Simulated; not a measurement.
# Li7Sn2: results and run times by method

Li7Sn2 has 9 atoms, and is taken here as neutral and with spin multiplicity 2. A run at the CCSD(T)/def2-SVP level (115 basis functions) took 2.7 min, on 4 threads of an Arm Neoverse N1, building on an earlier run.

Neighbour distances: Sn–Sn 3.13 Å, Li–Sn 2.69 to 2.82 Å, Li–Li 2.75 to 3.08 Å. Single points, run with an electronic-structure code. Settings: unrestricted; no search from other starts; core potential; started from an earlier run. Each run used 4 threads of an Arm Neoverse N1.

| Method | Basis | Energy (hartree) | Correlation energy (hartree) | Dipole (D) | Wall time | Notes |
| --- | --- | --- | --- | --- | --- | --- |
| PBE-D4 | def2-TZVP (198 functions) | −481.24255 | – | – | 9.5 s |  |
| r²SCAN-D4 | def2-TZVP (198 functions) | −481.52353 | – | 1.92 | 79 s | also forces |
| PBE0-D4 | def2-TZVP (198 functions) | −481.28361 | – | – | 19 s |  |
| ωB97M-V | def2-TZVP (198 functions) | −481.22307 | – | – | 67 s |  |
| PBE-QIDH | def2-TZVP (198 functions) | −480.89760 | – | – | 66 s | 8 frozen orbitals |
| MP2 | def2-TZVP (198 functions) | −479.90954 | −0.95023 | – | 18 s | 8 frozen orbitals |
| RPA@PBE | def2-TZVP (198 functions) | −480.40852 | −1.50363 | – | 24 s | 8 frozen orbitals |
| CCSD(T) | def2-SVP (115 functions) | −479.26338 | −0.35971 | – | 2.7 min | 8 frozen orbitals |

No ratio to PBE-D4/def2-TZVP is drawn for the higher levels, because of different settings or a start from an earlier run. ⟨S²⟩ of the unrestricted determinant reaches 1.36, against 0.75 for a pure spin state. The T1 diagnostic reaches 0.048, so coupled cluster is less dependable here than usual.

The CCSD(T)/def2-SVP run was launched with `dft run in.yaml --threads 4 --pin off --events-out ev --progress --plain --max-ram 8704MiB`.

Times are wall-clock times, each measured once on a host shared with other jobs, which makes it rough. The program was a development build of December 2026, and later builds may differ in speed. The results hold for the settings shown, and need not be converged.
